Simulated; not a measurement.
C2H10AlClOSi at 11 levels of theory: results, times and hardware

C2H10AlClOSi (SMILES [CH3][Al-]([CH3])([Cl])[OH+][SiH3]) has 16 atoms, and is taken here as neutral and with spin multiplicity 1. A run at the CCSD(T)/def2-SVP level (146 basis functions) took 20 s, on 4 threads of an Arm Neoverse V2. Every run below took under a minute.

Neighbour distances include: Al–Cl 2.17 Å, Si–O 1.69 Å, Al–O 2.00 Å, Al–C 1.95 to 1.96 Å. Single points, computed with an electronic-structure code. Hardware for each run: 4 threads of an Arm Neoverse V2.

Method      Basis                       Energy (hartree)  Correlation energy (hartree)  HOMO–LUMO gap (eV)  Dipole (D)  Wall time  Notes
BLYP-D4     def2-TZVPP (359 functions)  −1149.77166       –                             4.14                –           4.2 s
revPBE-D4   def2-TZVPP (359 functions)  −1149.59783       –                             4.22                –           4.3 s
B97M-V      def2-TZVPP (359 functions)  −1149.55398       –                             4.63                –           18 s
r²SCAN-D4   def2-TZVPP (359 functions)  −1149.65612       –                             4.82                4.61        9.5 s      also forces
HSE06-D4    def2-TZVPP (359 functions)  −1149.22910       –                             5.51                –           8.0 s
PBE0-D4     def2-TZVPP (359 functions)  −1149.25946       –                             6.29                –           7.5 s
r²SCANh-D4  def2-TZVPP (359 functions)  −1149.64543       –                             5.58                –           12 s
B2PLYP      def2-TZVPP (359 functions)  −1149.32730       –                             –                   –           12 s       18 frozen orbitals
MP2         def2-TZVPP (359 functions)  −1148.03655       −1.00926                      –                   –           8.5 s      18 frozen orbitals
RPA@PBE     def2-TZVPP (359 functions)  −1148.67693       −1.72165                      –                   –           12 s       18 frozen orbitals
CCSD(T)     def2-SVP (146 functions)    −1147.38178       −0.88420                      –                   –           20 s       18 frozen orbitals

At the same numerical settings on the same kind of machine, B2PLYP/def2-TZVPP took about 2.9 times as long as BLYP-D4/def2-TZVPP, MP2/def2-TZVPP about 2.0 times and RPA@PBE/def2-TZVPP about 2.9 times. No ratio to BLYP-D4/def2-TZVPP is drawn for r²SCAN-D4/def2-TZVPP or CCSD(T)/def2-SVP, since the runs differ in settings.

The CCSD(T)/def2-SVP run was launched with:
    dft run in.yaml --threads 4 --pin off --events-out ev --progress --plain --max-ram 11315MiB

Each time is the wall time of a single run on a shared host, where other jobs can slow it. The program was a development build of December 2026, and later builds may differ in speed. Unless noted, its times include a search for a lower state from other starts. Results belong to these settings; their convergence is not shown here.
